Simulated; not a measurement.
# Timings for C4H4BNO3: r²SCAN, CCSD(T) and more

C4H4BNO3 (SMILES BC1(C#N)COC(=O)O1) has 13 atoms, and is taken here as neutral and with spin multiplicity 1. A run at the CCSD(T)/def2-SVP level (146 basis functions) finished in 2.0 min, on 2 threads of an Intel Xeon at 2.5 GHz (Skylake/Cascade Lake). Every run below took under five minutes.

Neighbour distances include: C–O 1.18 to 1.44 Å, C–N 1.16 Å, C–C 1.48 to 1.56 Å, B–C 1.59 Å. Single points, computed with an electronic-structure code. Hardware for each run: 2 threads of an Intel Xeon at 2.5 GHz (Skylake/Cascade Lake).
- MP2 (def2-TZVPP, 335 functions; 9 frozen orbitals): 39 s; energy −459.25992 hartree, correlation energy −1.58618 hartree
- CCSD(T) (def2-SVP, 146 functions; 9 frozen orbitals): 2.0 min; energy −458.49985 hartree, correlation energy −1.36571 hartree

No cost ratio is given, since the runs differ in settings.

Another geometry was used too. Neighbour distances include: C–O 1.18 to 1.43 Å, C–N 1.14 Å, C–C 1.46 to 1.56 Å, B–C 1.59 Å. Single point, computed with an electronic-structure code. Settings: def2-SVP (146 functions); no search from other starts. r²SCAN-D4 took 7.5 s on 2 threads of an Intel Xeon at 2.5 GHz (Skylake/Cascade Lake). Result: energy −459.46016 hartree, HOMO–LUMO gap 3.95 eV.

The CCSD(T)/def2-SVP run was launched with `dft run input.yaml --threads 2 --pin off --max-ram 5220MiB --events-out events.jsonl --progress --plain --runs-dir runs`.

Each time is the wall time of a single run on a host shared with other jobs, which makes it rough. The times of the program are those of a development build of December 2026. Unless noted, its times include a search for a lower state from other starts. Results belong to these settings; their convergence is not shown here.
